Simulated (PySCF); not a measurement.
# How long does B3LYP take for C3H6NO?

C3H6NO (SMILES OC=[N+]1CC1) has 11 atoms, and is taken here with a charge of +1 and with spin multiplicity 1. A run at the B3LYP-D3(BJ)/def2-TZVP level (191 basis functions) took 5.2 s in PySCF, on 1 thread of an Intel Xeon 6975P-C (Granite Rapids). Every run below took under ten seconds.

Neighbour distances include: C–O 1.29 Å, C–N 1.28 to 1.43 Å, C–C 1.50 Å, O–H 0.97 Å. Single points, run with PySCF 2.14.0 (with in-house routines). Settings: def2-TZVP (191 functions); density fitting. Each run used 1 thread of an Intel Xeon 6975P-C (Granite Rapids).
- B3LYP-D3(BJ): 5.2 s; energy −247.70829 hartree, HOMO–LUMO gap 7.46 eV
- PBE0-D3(BJ): 5.1 s; energy −247.41775 hartree, HOMO–LUMO gap 7.96 eV

Times are wall-clock times, each measured once on a shared host, where other jobs can slow it. The results hold for the settings shown, and need not be converged.
